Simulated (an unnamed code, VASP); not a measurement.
# CCl2F2: results and run times by method

The system is a crystal of composition CCl2F2. A relaxation of cell and atoms at the r²SCAN+rVV10 level (5 atoms, 10×10×10 k mesh) finished in 2.0 min in the unnamed code, on 2 threads of an Arm Neoverse V1.

Starting cell: 5 atoms, space group I4/mmm, edges of 6.382 Å, angles of 150.7°, 150.7° and 41.9°, 12.41 Å³ per atom. Relaxation of cell and atoms, computed with the unnamed code. Further output: fields on a grid. Settings: plane waves to 500 eV with PAW; a 10×10×10 k mesh; no spin polarisation. r²SCAN+rVV10 took 2.0 min on 2 threads of an Arm Neoverse V1. Result: relaxed volume 12.76 Å³/atom, no gap.

The cell is the same as at the start above. Single point with forces and stress, run with VASP 6.6.1. Settings: plane waves to 520 eV with PAW (C, Cl, F); an 8×8×8 k mesh; no spin polarisation; PBEsol. Result: no gap, pressure −0.3 GPa, largest force 0.021 eV/Å.

The r²SCAN+rVV10 run was launched with `dft run input.yaml --threads 2 --pin off --max-ram 2211MiB --backend cpu --events-out ev --progress --plain --runs-dir out`.

Times are wall-clock times, each measured once on a host shared with other jobs, which makes it rough. The unnamed code was a development build of December 2026, and later builds may differ in speed. The results hold for the settings shown, and need not be converged.
